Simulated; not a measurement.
# The cost of calculations on C2H7O2V

C2H7O2V has 12 atoms, and is taken here as neutral and with spin multiplicity 1. A run at the CCSD(T)/def2-SVP level (122 basis functions) needed 63 s, on 2 threads of an Intel Xeon Platinum 8488C (Sapphire Rapids). Every run below took under five minutes.

Neighbour distances include: V–O 1.71 to 1.73 Å, V–C 2.02 Å, C–O 1.38 Å, O–H 0.96 Å. Single points, computed with an electronic-structure code. Hardware for each run: 2 threads of an Intel Xeon Platinum 8488C (Sapphire Rapids).

| Method | Basis | Energy (hartree) | Correlation energy (hartree) | Wall time | Notes |
| --- | --- | --- | --- | --- | --- |
| MP2 | def2-TZVPP (286 functions) | −1173.81361 | −1.29879 | 33 s | 9 frozen orbitals |
| CCSD(T) | def2-SVP (122 functions) | −1173.16075 | −1.05357 | 63 s | 9 frozen orbitals |

No cost ratio is given, since the runs differ in settings.

Another geometry was used too. Neighbour distances include: V–O 1.58 to 1.59 Å, V–C 2.03 Å, C–O 1.36 Å, O–H 0.96 Å. Single point, computed with an electronic-structure code. Settings: def2-SVP (122 functions); no search from other starts. r²SCAN-D4 took 3.3 s on 2 threads of an Intel Xeon Platinum 8488C (Sapphire Rapids). Result: energy −1174.40101 hartree, HOMO–LUMO gap 0.88 eV.

The CCSD(T)/def2-SVP run was launched with `dft run input.yaml --threads 2 --pin off --max-ram 5220MiB --events-out events.jsonl --progress --plain --runs-dir runs`.

Each time is the wall time of a single run on a host shared with other jobs, which makes it rough. The times of the program are those of a development build of December 2026. Unless noted, its times include a search for a lower state from other starts. The results hold for the settings shown, and need not be converged.
